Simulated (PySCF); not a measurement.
# How long does PBE0 take for C4H10BN?

C4H10BN (SMILES BNCCC=C) has 16 atoms, and is taken here as neutral and with spin multiplicity 1. An NMR calculation at the PBE0/pcSseg-1 level (152 basis functions) finished in 16 s in PySCF, on 1 thread of an Arm Neoverse V1. Every run below took under a minute.

Neighbour distances include: C–N 1.44 Å, B–N 1.38 Å, C–C 1.32 to 1.54 Å, N–H 1.01 Å. NMR calculations, computed with PySCF 2.14.0 (with in-house routines). Settings: pcSseg-1 (152 functions); density fitting. Each one ran with 1 thread of an Arm Neoverse V1.
- PBE0 (also field gradients): 16 s; mean C shielding 94.2 ppm, mean H shielding 27.48 ppm, HOMO–LUMO gap 7.73 eV
- mPW1PW91 (continuum solvent, dimethylsulfoxide): 14 s; mean C shielding 93.4 ppm, mean H shielding 27.42 ppm, HOMO–LUMO gap 7.66 eV

No ratio is drawn from the two times, since the runs differ in settings.

Each time is the wall time of a single run on a host shared with other jobs, which makes it rough. Results belong to these settings; their convergence is not shown here.
